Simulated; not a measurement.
# Sr4 at 9 levels of theory: results, times and hardware

Sr4 has 4 atoms, and is taken here as neutral and with spin multiplicity 5, which need not be its ground state. A run at the RPA@PBE/def2-TZVP level (132 basis functions) finished in 12 s, on 4 threads of an Arm Neoverse N1, building on an earlier run. Every run below took under five minutes.

Neighbour distances: Sr–Sr 3.70 to 4.42 Å. Single points, run with an electronic-structure code. Settings: unrestricted; no search from other starts. Each run used 4 threads of an Arm Neoverse N1.

| Method | Basis | Energy (hartree) | Correlation energy (hartree) | Wall time | Notes |
| --- | --- | --- | --- | --- | --- |
| PBE | def2-TZVP (132 functions) | −122.75155 | – | 15 s | core potential; started from an earlier run |
| B97M-V | def2-TZVP (132 functions) | −122.82208 | – | 98 s | core potential; started from an earlier run |
| r²SCAN | def2-TZVP (132 functions) | −122.78699 | – | 38 s | core potential; started from an earlier run |
| HF | STO-3G (88 functions) | −12396.27407 | – | 8.0 s |  |
| PBE0 | def2-TZVP (132 functions) | −122.71956 | – | 18 s | core potential; started from an earlier run |
| r²SCANh | def2-TZVP (132 functions) | −122.75609 | – | 43 s | core potential; started from an earlier run |
| ωB97M-V | def2-TZVP (132 functions) | −122.45302 | – | 1.8 min | core potential; started from an earlier run |
| PBE-QIDH | def2-TZVP (132 functions) | −122.49151 | – | 16 s | no frozen orbitals; core potential; started from an earlier run |
| RPA@PBE | def2-TZVP (132 functions) | −122.35539 | −1.05319 | 12 s | no frozen orbitals; core potential; started from an earlier run |

No ratio to PBE/def2-TZVP is drawn for the higher levels, because of a start from an earlier run. ⟨S²⟩ of the unrestricted determinant reaches 6.21, against 6.00 for a pure spin state.

The RPA@PBE/def2-TZVP run was launched with `dft run in.yaml --threads 4 --pin off --events-out ev --progress --plain --max-ram 3916MiB`.

Times are wall-clock times, each measured once on a host shared with other jobs, which makes it rough. The times of the program are those of a development build of December 2026. Results belong to these settings; their convergence is not shown here.
